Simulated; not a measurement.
# C5H8B2O at 2 levels of theory: results, times and hardware

C5H8B2O (SMILES BC1=CBC=C1OC) has 16 atoms, and is taken here as neutral and with spin multiplicity 1. A run at the r²SCAN-D4/def2-SVP level (152 basis functions) needed 7.8 s, on 2 threads of an Intel Xeon at 2.5 GHz (Skylake/Cascade Lake).

Neighbour distances include: C–O 1.34 to 1.41 Å, C–C 1.36 to 1.52 Å, B–C 1.51 to 1.59 Å, C–H 1.08 to 1.09 Å. Single points, run with an electronic-structure code. Each one ran with 2 threads of an Intel Xeon at 2.5 GHz (Skylake/Cascade Lake).
- r²SCAN-D4 (def2-SVP, 152 functions; no search from other starts): 7.8 s; energy −319.74554 hartree, HOMO–LUMO gap 1.51 eV
- HF (STO-3G, 48 functions): 1.6 s; energy −314.18958 hartree

No ratio is drawn from the two times, since the runs differ in settings.

The r²SCAN-D4/def2-SVP run was launched with `dft run input.yaml --threads 2 --pin off --max-ram 5220MiB --events-out events.jsonl --progress --plain --runs-dir runs`.

Each time is the wall time of a single run on a host shared with other jobs, which makes it rough. The times of the program are those of a development build of December 2026. Unless noted, its times include a search for a lower state from other starts. The results hold for the settings shown, and need not be converged.
